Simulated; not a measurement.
# The cost of calculations on Ga4SbAs3

The system is a crystal of composition Ga4SbAs3. A run at the HSE06 level (8 atoms, 4×2×4 k mesh) needed 3.6 min, on 4 threads of an Intel Xeon Platinum 8488C (Sapphire Rapids).

Cell: 8 atoms, space group Pmm2, edges of 4.094, 8.187 and 5.773 Å, angles of 90°, 24.19 Å³ per atom. Single points with forces, stress and bands on a path, computed with an electronic-structure code. Settings: no spin polarisation. Hardware for each run: 4 threads of an Intel Xeon Platinum 8488C (Sapphire Rapids).
- PBE (plane waves to 420 eV with PAW; 6×4×4 mesh; also fields on a grid): 22 s; gap 0.05 eV, pressure 2.5 GPa, largest force 0.042 eV/Å
- r²SCAN (plane waves to 500 eV with PAW; 6×4×4 mesh; also fields on a grid): 22 s; gap 0.48 eV, pressure 0.0 GPa, largest force 0.000 eV/Å
- HSE06 (plane waves to 420 eV with PAW; 4×2×4 mesh): 3.6 min; gap 0.87 eV, pressure 0.5 GPa, largest force 0.032 eV/Å

No ratio to PBE is drawn for r²SCAN or HSE06, since the runs differ in settings.

Starting cell: 8 atoms, space group Pmm2, edges of 4.149, 8.304 and 5.857 Å, angles of 90°, 25.22 Å³ per atom. Relaxation of cell and atoms, run with an electronic-structure code. Settings: plane waves to 500 eV with PAW; a 6×4×4 k mesh; no spin polarisation. r²SCAN took 71 s on 4 threads of an Intel Xeon Platinum 8488C (Sapphire Rapids). Result: relaxed volume 24.19 Å³/atom, gap 0.48 eV.

The HSE06 run was launched with `dft run input.yaml --threads 4 --pin off --max-ram 6451MiB --backend cpu --events-out ev --progress --plain --runs-dir out`.

Each time is the wall time of a single run on a host shared with other jobs, which makes it rough. The times of the program are those of a development build of December 2026. Gaps are read on the k mesh, which can miss the band edges. Results belong to these settings; their convergence is not shown here.
